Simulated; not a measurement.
# CH5AlNO: results and run times by method

CH5AlNO (SMILES OC=[NH+][AlH2]) has 9 atoms, and is taken here with a charge of +1 and with spin multiplicity 1. A run at the r²SCAN-D4/def2-SVP level (85 basis functions) needed 1.1 s, on 2 threads of an Arm Neoverse V2. Every run below took under ten seconds.

Neighbour distances include: Al–N 1.91 Å, C–O 1.27 Å, C–N 1.30 Å, Al–H 1.52 to 1.53 Å. Single points, computed with an electronic-structure code. Each run used 2 threads of an Arm Neoverse V2.
- r²SCAN-D4 (def2-SVP, 85 functions; no search from other starts): 1.1 s; energy −412.95434 hartree
- HF (STO-3G, 29 functions): 0.08 s; energy −406.77964 hartree

No cost ratio is given, since the runs differ in settings.

The r²SCAN-D4/def2-SVP run was launched with `dft run input.yaml --threads 2 --pin off --max-ram 4350MiB --events-out events.jsonl --progress --plain --runs-dir runs`.

Each time is the wall time of a single run on a host shared with other jobs, which makes it rough. The times of the program are those of a development build of December 2026. Unless noted, its times include a search for a lower state from other starts. Results belong to these settings; their convergence is not shown here.
